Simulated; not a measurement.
# How long does CCSD(T) take for WN3?

WN3 has 4 atoms, and is taken here as neutral and with spin multiplicity 2. A run at the CCSD(T)/def2-SVP level (74 basis functions) needed 2.2 min, on 1 thread of an AMD EPYC 7R13 (Zen 3). Every run below took under five minutes.

Neighbour distances: W–N 1.74 to 1.89 Å. Single points, computed with an electronic-structure code. Settings: def2-SVP (74 functions); core potential.

| Method | Energy (hartree) | Correlation energy (hartree) | Wall time | Hardware | Notes |
| --- | --- | --- | --- | --- | --- |
| BLYP | −231.02175 | – | 23 s | 1 thread, AMD EPYC 7R13 (Zen 3) | unrestricted |
| PBE | −230.91289 | – | 19 s | 1 thread, AMD EPYC 7R13 (Zen 3) | unrestricted |
| r²SCAN | −230.98306 | – | 27 s | 1 thread, AMD EPYC 7R13 (Zen 3) | unrestricted |
| HF | −229.38770 | – | 21 s | 1 thread, AMD EPYC 7R13 (Zen 3) | unrestricted |
| B3LYP | −231.04236 | – | 15 s | 1 thread, AMD EPYC 7R13 (Zen 3) | unrestricted |
| PBE0 | −230.81563 | – | 16 s | 1 thread, AMD EPYC 7R13 (Zen 3) | unrestricted |
| ωB97M-V | −230.84869 | – | 65 s | 1 thread, AMD EPYC 7R13 (Zen 3) | unrestricted |
| B2PLYP | −230.67424 | – | 37 s | 1 thread, AMD EPYC 7R13 (Zen 3) | 7 frozen orbitals; unrestricted |
| RPA@PBE | −230.30380 | −1.02894 | 31 s | 1 thread, AMD EPYC 7R13 (Zen 3) | 7 frozen orbitals; unrestricted |
| MRCISD+Q(9,9) | −230.03248 | – | 69 s | 1 × NVIDIA H100 + 2 threads, AMD EPYC 7R13 (Zen 3) | frozen core; restricted open-shell |
| CCSD(T) | −230.07062 | −0.68292 | 2.2 min | 1 thread, AMD EPYC 7R13 (Zen 3) | 7 frozen orbitals; unrestricted |

No ratio to PBE is drawn for the higher levels, because of different hardware or settings or searches for a lower state. ⟨S²⟩ of the unrestricted determinant reaches 2.56, against 0.75 for a pure spin state. The T1 diagnostic reaches 0.081, so coupled cluster is less dependable here than usual. A busy host probably lengthened the run of MRCISD+Q(9,9).

The CCSD(T) run was launched with `dft run in.yaml --threads 1 --pin off --events-out ev --progress --plain --max-ram 4096MiB --backend cpu`.

Times are wall-clock times, each measured once on a shared host, where other jobs can slow it. Other jobs may have used the GPU too. The program was a development build of December 2026, and later builds may differ in speed. Unless noted, its times include a search for a lower state from other starts. Results belong to these settings; their convergence is not shown here.
